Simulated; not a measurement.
What PBE and r²SCAN cost for MgCu6OF11

The system is a periodic cell of composition MgCu6OF11. A run at the r²SCAN level (19 atoms, 7×6×4 k mesh) took 7.7 min, on 2 threads of an Arm Neoverse V1. Every run below took under ten minutes.

Cell: 19 atoms, space group P1, edges of 4.994, 5.437 and 8.570 Å, angles of 93.7°, 90.8° and 90.9°, 12.22 Å³ per atom. Single points with forces, stress, populations and field gradients, run with an electronic-structure code. Settings: no spin polarisation. Each run used 2 threads of an Arm Neoverse V1.

Method  Basis        k mesh  Gap (eV)  Pressure (GPa)  Largest force (eV/Å)  Wall time
PBE     PAW, 420 eV  6×6×4   none      0.5             0.174                 3.5 min
r²SCAN  PAW, 500 eV  7×6×4   none      −4.8            0.270                 7.7 min

No ratio is drawn from the two times, since the runs differ in settings.

The r²SCAN run was launched with:
    dft run input.yaml --threads 2 --pin off --max-ram 5120MiB --backend cpu --events-out ev --progress --plain --runs-dir out

Each time is the wall time of a single run on a shared host, where other jobs can slow it. The program was a development build of December 2026, and later builds may differ in speed. Results belong to these settings; their convergence is not shown here.
